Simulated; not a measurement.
The cost of calculations on C2H9InSn

C2H9InSn (SMILES [CH3][InH][SnH2][CH3]) has 13 atoms, and is taken here as neutral and with spin multiplicity 1. A run at the CCSD(T)/def2-SVP level (125 basis functions) took 19 s, on 4 threads of an Arm Neoverse V2. Every run below took under a minute.

Neighbour distances include: In–Sn 2.78 Å, Sn–C 2.15 Å, In–C 2.16 Å, Sn–H 1.72 Å. Single points, computed with an electronic-structure code. Settings: core potential. Hardware for each run: 4 threads of an Arm Neoverse V2.

Method     Basis                       Energy (hartree)  Correlation energy (hartree)  HOMO–LUMO gap (eV)  Dipole (D)  Wall time  Notes
LDA        def2-TZVPP (288 functions)  −484.61358        –                             3.13                –           1.6 s
BLYP-D4    def2-TZVPP (288 functions)  −485.93373        –                             3.10                –           3.4 s
B97M-V     def2-TZVPP (288 functions)  −486.08364        –                             3.40                –           13 s
r²SCAN-D4  def2-TZVPP (288 functions)  −486.17573        –                             3.63                0.61        7.0 s      also forces
HSE06-D4   def2-TZVPP (288 functions)  −485.97576        –                             4.13                –           4.8 s
PBE0-D4    def2-TZVPP (288 functions)  −485.98523        –                             4.87                –           4.5 s
ωB97X-V    def2-TZVPP (288 functions)  −486.01552        –                             8.71                –           11 s
B2PLYP     def2-TZVPP (288 functions)  −485.56592        –                             –                   –           8.5 s      10 frozen orbitals
MP2        def2-TZVPP (288 functions)  −484.54142        −0.99439                      –                   –           5.5 s      10 frozen orbitals
RPA@PBE    def2-TZVPP (288 functions)  −485.03925        −1.55311                      –                   –           10 s       10 frozen orbitals
CCSD(T)    def2-SVP (125 functions)    −484.02539        −0.58493                      –                   –           19 s       10 frozen orbitals

At the same numerical settings on the same kind of machine, B2PLYP/def2-TZVPP took about 5.2 times as long as LDA/def2-TZVPP, MP2/def2-TZVPP about 3.3 times and RPA@PBE/def2-TZVPP about 6.1 times. No ratio to LDA/def2-TZVPP is drawn for r²SCAN-D4/def2-TZVPP or CCSD(T)/def2-SVP, since the runs differ in settings.

The CCSD(T)/def2-SVP run was launched with:
    dft run in.yaml --threads 4 --pin off --events-out ev --progress --plain --max-ram 10444MiB

Each time is the wall time of a single run on a host shared with other jobs, which makes it rough. The times of the program are those of a development build of December 2026. Unless noted, its times include a search for a lower state from other starts. Results belong to these settings; their convergence is not shown here.
